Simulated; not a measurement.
# What PBE and PBE0 cost for TiSiH3SF3

TiSiH3SF3 has 9 atoms, and is taken here as neutral and with spin multiplicity 3, which need not be its ground state. A run at the PBE0-D4/def2-TZVP level (230 basis functions) took 33 s, on 4 threads of an Arm Neoverse V1. Every run below took under a minute.

Neighbour distances include: Ti–S 2.28 Å, Ti–Si 3.36 Å, Ti–F 1.74 to 1.75 Å, Si–S 2.18 Å. Single points, computed with an electronic-structure code. Settings: def2-TZVP (230 functions); unrestricted; no search from other starts. Each one ran with 4 threads of an Arm Neoverse V1.

| Method | Energy (hartree) | Wall time | Notes |
| --- | --- | --- | --- |
| PBE-D4 | −1837.99572 | 15 s | started from an earlier run |
| r²SCAN-D4 | −1838.61063 | 36 s | started from an earlier run |
| PBE0-D4 | −1838.05947 | 33 s |  |

No ratio to PBE-D4 is drawn for r²SCAN-D4 or PBE0-D4, because of different settings or a start from an earlier run.

The PBE0-D4 run was launched with `dft run in.yaml --threads 4 --pin off --events-out ev --progress --plain --max-ram 4787MiB`.

Each time is the wall time of a single run on a host shared with other jobs, which makes it rough. The times of the program are those of a development build of December 2026. Results belong to these settings; their convergence is not shown here.
